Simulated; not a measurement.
# CrSi32C31: results and run times by method

The system is a supercell of composition CrSi32C31. A run at the HSE06 level (64 atoms, 1×1×1 shifted k mesh) took 5.0 min, on 7 threads of an Arm Neoverse V2. Every run below took under ten minutes.

Starting cell: 64 atoms, edges of 8.714 Å, angles of 90°, 10.34 Å³ per atom. Relaxation of the atoms, run with an electronic-structure code. Further output: populations. Settings: plane waves to 420 eV with PAW; a 1×1×1 shifted k mesh; spin-polarised; symmetry off. PBEsol took 1.7 min on 7 threads of an Arm Neoverse V2. Result: gap 0.76 eV, net moment 2.00 μB.

Cell: 64 atoms, edges of 8.714 Å, angles of 90°, 10.34 Å³ per atom. Its atoms' positions may differ from those above. Single point with forces, populations and analysis of states, computed with an electronic-structure code. Settings: plane waves to 420 eV with PAW; a 1×1×1 shifted k mesh; spin-polarised; symmetry off. HSE06 took 5.0 min on 7 threads of an Arm Neoverse V2. Result: largest force 0.525 eV/Å.

At one k point in this cell, the results of HSE06 may be off. The forces show that the atoms are well away from equilibrium.

The HSE06 run was launched with `dft run in.yaml --threads 7 --pin off --max-ram 13300MiB --runs-dir r --events-out ev --progress --plain`.

Times are wall-clock times, each measured once on a shared host, where other jobs can slow it. The times of the program are those of a development build of December 2026. With spin, its times can include a search for a lower state. Gaps lie between the cell's highest filled and lowest empty level on the k mesh. The 1×1×1 mesh is coarse, and a denser one would cost more. Results belong to these settings; their convergence is not shown here.
